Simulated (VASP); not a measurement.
# The cost of calculations on Pu

The system is a crystal of composition Pu. A run at the r²SCAN level (16 atoms, 5×6×2 k mesh) took 51 min in VASP, with 8 MPI ranks on an AMD EPYC 9R14 (Zen 4).

Cell: 16 atoms, space group P2_1/m, edges of 6.348, 4.688 and 11.331 Å, angles of 90°, 101.8° and 90°, 20.63 Å³ per atom. Single point with forces, stress and populations, run with VASP 6.6.1. Settings: plane waves to 500 eV with PAW (Pu); a 3×4×2 k mesh; spin-polarised. RPBE took 21 min with 4 MPI ranks on an Intel Xeon 6975P-C (Granite Rapids). Result: no gap, pressure 0.0 GPa, largest force 0.066 eV/Å.

Another cell: 16 atoms, space group P2_1/m, edges of 5.658, 4.233 and 14.253 Å, angles of 90°, 104.8° and 90°, 20.63 Å³ per atom. Single point with forces and stress, run with VASP 6.6.1. Settings: plane waves to 800 eV with PAW (Pu); a 5×6×2 k mesh; no spin polarisation. r²SCAN took 51 min with 8 MPI ranks on an AMD EPYC 9R14 (Zen 4). Result: no gap, pressure −3.3 GPa, largest force 0.798 eV/Å.

The forces show that the atoms are well away from equilibrium. The time of r²SCAN includes a first step with PBE, which took 19 min.

Each step of the r²SCAN run was launched with `mpirun -np 8 vasp_std > vasp.out`.

Each time is the wall time of a single run on a host shared with other jobs, which makes it rough. Some runs may not have reached the lowest state. Results belong to these settings; their convergence is not shown here.
